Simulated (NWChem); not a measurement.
# The cost of calculations on C3H3O2

C3H3O2 (SMILES O=C[C]1CO1) has 8 atoms, and is taken here as neutral and with spin multiplicity 2. A run at the B3LYP/6-31G* level (81 basis functions) needed 68 s in NWChem, on 1 thread of an Intel Xeon Platinum 8488C (Sapphire Rapids). Every run below took under five minutes.

Neighbour distances: C–O 1.23 to 1.44 Å, C–C 1.40 to 1.44 Å, C–H 1.08 to 1.10 Å. Single points with forces, computed with NWChem 7.3.0. Settings: unrestricted. Hardware for each run: 1 thread of an Intel Xeon Platinum 8488C (Sapphire Rapids).

| Method | Basis | Energy (hartree) | Dipole (D) | Wall time | Notes |
| --- | --- | --- | --- | --- | --- |
| HF | 3-21G (51 functions) | −263.45281 | 4.36 | 5.1 s |  |
| B3LYP | 6-31G* (81 functions) | −266.44547 | 4.33 | 68 s | Cartesian functions |

No cost ratio is given, since the runs differ in settings. ⟨S²⟩ of the unrestricted determinant reaches 0.93, against 0.75 for a pure spin state.

The B3LYP/6-31G* run was launched with `nwchem a.nw > a.out`.

Each time is the wall time of a single run on a shared host, where other jobs can slow it. The results hold for the settings shown, and need not be converged.
